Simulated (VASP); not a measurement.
# Na3Ga: results and run times by method

The system is a crystal of composition Na3Ga. A relaxation of cell and atoms at the r²SCAN level (4 atoms, 5×5×5 k mesh) needed 4.1 min in VASP, with 1 MPI rank on an AMD EPYC (Zen 5). Every run below took under five minutes.

Starting cell: 4 atoms, space group Pm-3m, edges of 4.832 Å, angles of 90°, 28.20 Å³ per atom. Relaxations of cell and atoms, run with VASP 6.6.1. Settings: a 5×5×5 k mesh; no spin polarisation.

| Method | Basis | Relaxed volume (Å³/atom) | Gap (eV) | Wall time | Hardware |
| --- | --- | --- | --- | --- | --- |
| LDA | PAW (Ga_d, Na_pv), 500 eV | 25.24 | none | 28 s | 1 MPI rank, Intel Xeon |
| r²SCAN | PAW (Ga_d, Na_pv), 550 eV | 27.72 | none | 4.1 min | 1 MPI rank, AMD EPYC (Zen 5) |

No cost ratio is given, since the runs differ in hardware and settings. The time of r²SCAN includes a first relaxation with PBE, which took 22 s.

Each step of the r²SCAN run was launched with `mpirun -np 1 vasp_std > vasp.out`.

Times are wall-clock times, each measured once on a host shared with other jobs, which makes it rough. The results hold for the settings shown, and need not be converged.
